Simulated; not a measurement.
# CH7AlClNSi at 11 levels of theory: results, times and hardware

CH7AlClNSi has 12 atoms, and is taken here as neutral and with spin multiplicity 1. A run at the CCSD(T)/def2-TZVPP level (286 basis functions) took 1.8 min, on 4 threads of an Intel Xeon Platinum 8488C (Sapphire Rapids). Every run below took under five minutes.

Neighbour distances include: Al–Cl 2.61 Å, C–Cl 1.81 Å, Si–N 1.70 Å, Al–N 1.82 Å. Single points, run with an electronic-structure code. Hardware for each run: 4 threads of an Intel Xeon Platinum 8488C (Sapphire Rapids).

| Method | Basis | Energy (hartree) | Correlation energy (hartree) | HOMO–LUMO gap (eV) | Dipole (D) | Wall time | Notes |
| --- | --- | --- | --- | --- | --- | --- | --- |
| LDA | def2-TZVPP (286 functions) | −1084.76256 | – | 4.44 | – | 1.2 s |  |
| revPBE-D4 | def2-TZVPP (286 functions) | −1089.11578 | – | 4.58 | – | 1.8 s |  |
| B97M-V | def2-TZVPP (286 functions) | −1089.06595 | – | 5.19 | – | 7.0 s |  |
| r²SCAN-D4 | def2-TZVPP (286 functions) | −1089.18227 | – | 5.10 | 3.18 | 3.7 s | also forces |
| HSE06-D4 | def2-TZVPP (286 functions) | −1088.79672 | – | 6.11 | – | 3.2 s |  |
| PBE0-D4 | def2-TZVPP (286 functions) | −1088.82350 | – | 6.90 | – | 3.1 s |  |
| r²SCAN0-D4 | def2-TZVPP (286 functions) | −1089.16186 | – | 7.26 | – | 4.3 s |  |
| B2PLYP | def2-TZVPP (286 functions) | −1088.86781 | – | – | – | 5.5 s | 17 frozen orbitals |
| MP2 | def2-QZVPP (534 functions) | −1087.75470 | −0.84624 | – | – | 21 s | 17 frozen orbitals |
| RPA@PBE | def2-TZVPP (286 functions) | −1088.16490 | −1.35694 | – | – | 4.5 s | 17 frozen orbitals |
| CCSD(T) | def2-TZVPP (286 functions) | −1087.75350 | −0.87917 | – | – | 1.8 min | 17 frozen orbitals |

At the same numerical settings on the same kind of machine, B2PLYP/def2-TZVPP took about 4.4 times as long as LDA/def2-TZVPP, RPA@PBE/def2-TZVPP about 3.6 times and CCSD(T)/def2-TZVPP about 88 times. No ratio to LDA/def2-TZVPP is drawn for r²SCAN-D4/def2-TZVPP or MP2/def2-QZVPP, since the runs differ in settings.

The CCSD(T)/def2-TZVPP run was launched with `dft run in.yaml --threads 4 --pin off --events-out ev --progress --plain --max-ram 10444MiB`.

Each time is the wall time of a single run on a host shared with other jobs, which makes it rough. The program was a development build of December 2026, and later builds may differ in speed. Unless noted, its times include a search for a lower state from other starts. The results hold for the settings shown, and need not be converged.
